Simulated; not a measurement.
# CH5AlFSi at 2 levels of theory: results, times and hardware

CH5AlFSi has 9 atoms, and is taken here as neutral and with spin multiplicity 2. A run at the r²SCAN-D4/def2-SVP level (89 basis functions) needed 3.9 s, on 2 threads of an Arm Neoverse V2. Every run below took under ten seconds.

Neighbour distances include: Al–Si 2.43 Å, Al–F 1.66 Å, Si–C 1.75 Å, Si–H 1.49 Å. No bond of normal length joins CH3AlFSi, H and H, which come within 0.82 Å. Single points, run with an electronic-structure code. Settings: unrestricted. Hardware for each run: 2 threads of an Arm Neoverse V2.
- r²SCAN-D4 (def2-SVP, 89 functions; no search from other starts): 3.9 s; energy −672.36534 hartree
- HF (STO-3G, 33 functions): 0.36 s; energy −662.80042 hartree

No cost ratio is given, since the runs differ in settings. ⟨S²⟩ of the unrestricted determinant reaches 1.53, against 0.75 for a pure spin state.

The r²SCAN-D4/def2-SVP run was launched with `dft run input.yaml --threads 2 --pin off --max-ram 4350MiB --events-out events.jsonl --progress --plain --runs-dir runs`.

Each time is the wall time of a single run on a shared host, where other jobs can slow it. The times of the program are those of a development build of December 2026. Unless noted, its times include a search for a lower state from other starts. Results belong to these settings; their convergence is not shown here.
